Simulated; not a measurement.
# What PBE and MP2 cost for Ni3Si2

Ni3Si2 has 5 atoms, and is taken here with a charge of +1 and with spin multiplicity 2. A run at the MP2/def2-TZVP level (209 basis functions) took 50 s, on 4 threads of an Arm Neoverse V2, building on an earlier run.

Neighbour distances: Ni–Ni 2.28 Å, Ni–Si 2.12 to 2.18 Å, Si–Si 2.35 Å. Single points, computed with an electronic-structure code. Settings: unrestricted; no search from other starts. Hardware for each run: 4 threads of an Arm Neoverse V2.

| Method | Basis | Energy (hartree) | Correlation energy (hartree) | Wall time | Notes |
| --- | --- | --- | --- | --- | --- |
| LDA | def2-TZVP (209 functions) | −5093.68040 | – | 3.7 s | started from an earlier run |
| PBE-D4 | def2-TZVP (209 functions) | −5102.90440 | – | 8.0 s | started from an earlier run; also forces |
| r²SCAN-D4 | def2-TZVP (209 functions) | −5103.74981 | – | 24 s | started from an earlier run |
| HF | STO-3G (72 functions) | −5041.51649 | – | 8.5 s |  |
| B3LYP-D4 | def2-TZVP (209 functions) | −5103.94813 | – | 26 s | started from an earlier run |
| PBE0-D4 | def2-TZVP (209 functions) | −5102.80980 | – | 32 s | started from an earlier run |
| B2PLYP | def2-TZVP (209 functions) | −5102.86281 | – | 2.6 min | 25 frozen orbitals; started from an earlier run |
| MP2 | def2-TZVP (209 functions) | −5100.18391 | −2.20853 | 50 s | 25 frozen orbitals; started from an earlier run |

No ratio to PBE-D4/def2-TZVP is drawn for the higher levels, since the runs differ in settings. ⟨S²⟩ of the unrestricted determinant reaches 7.24, against 0.75 for a pure spin state.

The MP2/def2-TZVP run was launched with `dft run in.yaml --threads 4 --pin off --events-out ev --progress --plain --max-ram 4787MiB`.

Each time is the wall time of a single run on a host shared with other jobs, which makes it rough. The program was a development build of December 2026, and later builds may differ in speed. The results hold for the settings shown, and need not be converged.
